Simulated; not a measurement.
B12Si at 7 levels of theory: results, times and hardware

B12Si has 13 atoms, and is taken here as neutral and with spin multiplicity 1. A run at the CCSD(T)/def2-SVP level (186 basis functions) finished in 95 s, on 4 threads of an Arm Neoverse V1, building on an earlier run.

Neighbour distances: B–Si 2.00 to 2.07 Å, B–B 1.55 to 2.03 Å. Single points, run with an electronic-structure code. Settings: no search from other starts. Each one ran with 4 threads of an Arm Neoverse V1.

Method     Basis                      Energy (hartree)  Correlation energy (hartree)  HOMO–LUMO gap (eV)  Dipole (D)  Wall time  Notes
BLYP-D4    def2-TZVP (409 functions)  −587.43618        –                             1.21                –           11 s       started from an earlier run
PBE-D4     def2-TZVP (409 functions)  −586.97705        –                             1.18                1.41        12 s       started from an earlier run; also forces
r²SCAN-D4  def2-TZVP (409 functions)  −587.34684        –                             1.36                –           18 s       started from an earlier run
HF         STO-3G (69 functions)      −577.50399        –                             7.55                –           0.50 s
PBE0-D4    def2-TZVP (409 functions)  −587.03237        –                             2.58                –           26 s       started from an earlier run
ωB97X-V    def2-TZVP (409 functions)  −587.38508        –                             6.18                –           42 s       started from an earlier run
CCSD(T)    def2-SVP (186 functions)   −585.65629        −1.23182                      –                   –           95 s       17 frozen orbitals; started from an earlier run

No ratio to PBE-D4/def2-TZVP is drawn for the higher levels, since the runs differ in settings.

The CCSD(T)/def2-SVP run was launched with:
    dft run in.yaml --threads 4 --pin off --events-out ev --progress --plain --max-ram 6963MiB

Times are wall-clock times, each measured once on a shared host, where other jobs can slow it. The times of the program are those of a development build of December 2026. Results belong to these settings; their convergence is not shown here.
